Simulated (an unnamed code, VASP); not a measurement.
What PBE and HSE06 cost for Ba3CdS4

The system is a crystal of composition Ba3CdS4. A run at the HSE06 level (8 atoms, 2×2×2 k mesh) took 73 s in the unnamed code, on 4 threads of an Arm Neoverse N1.

Cell: 8 atoms, space group Pm-3m, edges of 6.252 Å, angles of 90°, 30.55 Å³ per atom. Single points with forces, stress and bands on a path, run with the unnamed code. Settings: no spin polarisation. Each run used 4 threads of an Arm Neoverse N1.

Method  Basis        k mesh  Gap (eV)  Pressure (GPa)  Wall time  Notes
PBE     PAW, 420 eV  4×4×4   none      0.4             12 s
r²SCAN  PAW, 500 eV  4×4×4   none      0.0             13 s       also fields on a grid
HSE06   PAW, 420 eV  2×2×2   0.26      0.3             73 s

No ratio to PBE is drawn for r²SCAN or HSE06, since the runs differ in settings.

Starting cell: 8 atoms, space group Pm-3m, edges of 6.269 Å, angles of 90°, 30.80 Å³ per atom. Relaxation of cell and atoms, computed with VASP 6.6.1. Settings: plane waves to 600 eV with PAW (Ba_sv, Cd, S); a 4×4×4 k mesh; no spin polarisation; r²SCAN. Result: relaxed volume 30.94 Å³/atom, no gap.

The HSE06 run was launched with:
    dft run input.yaml --threads 4 --pin off --max-ram 5529MiB --backend cpu --events-out ev --progress --plain --runs-dir out

Times are wall-clock times, each measured once on a host shared with other jobs, which makes it rough. The times of the unnamed code are those of a development build of December 2026. Gaps are read on the k mesh, which can miss the band edges. Results belong to these settings; their convergence is not shown here.
